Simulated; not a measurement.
# What PBE and RPA@PBE cost for Na3Sn

Na3Sn has 4 atoms, and is taken here with a charge of −1 and with spin multiplicity 3, which need not be its ground state. A run at the RPA@PBE/def2-TZVPD level (161 basis functions) needed 5.5 s, on 4 threads of an Arm Neoverse V2, building on an earlier run. Every run below took under a minute.

Neighbour distances: Na–Sn 3.03 to 3.04 Å, Na–Na 3.71 Å. Single points, computed with an electronic-structure code. Settings: unrestricted; no search from other starts. Each one ran with 4 threads of an Arm Neoverse V2.

| Method | Basis | Energy (hartree) | Correlation energy (hartree) | Wall time | Notes |
| --- | --- | --- | --- | --- | --- |
| BLYP-D4 | def2-TZVPD (161 functions) | −701.19544 | – | 3.2 s | core potential; started from an earlier run |
| PBE-D4 | def2-TZVPD (161 functions) | −700.89954 | – | 2.9 s | core potential; started from an earlier run |
| r²SCAN-D4 | def2-TZVPD (161 functions) | −701.22768 | – | 7.5 s | core potential; started from an earlier run |
| HF | STO-3G (54 functions) | −6442.13295 | – | 0.40 s |  |
| B3LYP-D4 | def2-TZVPD (161 functions) | −701.35707 | – | 4.5 s | core potential; started from an earlier run |
| PBE0-D4 | def2-TZVPD (161 functions) | −700.94278 | – | 4.8 s | core potential; started from an earlier run |
| ωB97M-V | def2-TZVPD (161 functions) | −701.12483 | – | 37 s | core potential; started from an earlier run |
| MP2 | def2-TZVPD (161 functions) | −699.77439 | −0.80964 | 3.2 s | 7 frozen orbitals; core potential; started from an earlier run |
| RPA@PBE | def2-TZVPD (161 functions) | −700.16898 | −1.24996 | 5.5 s | 7 frozen orbitals; core potential; started from an earlier run |

No ratio to PBE-D4/def2-TZVPD is drawn for the higher levels, because of a start from an earlier run. The highest filled level lies above zero in at least one run, where the extra charge is then held only by the finite basis. ⟨S²⟩ of the unrestricted determinant reaches 3.12, against 2.00 for a pure spin state.

The RPA@PBE/def2-TZVPD run was launched with `dft run in.yaml --threads 4 --pin off --events-out ev --progress --plain --max-ram 3916MiB`.

Each time is the wall time of a single run on a shared host, where other jobs can slow it. The program was a development build of December 2026, and later builds may differ in speed. The results hold for the settings shown, and need not be converged.
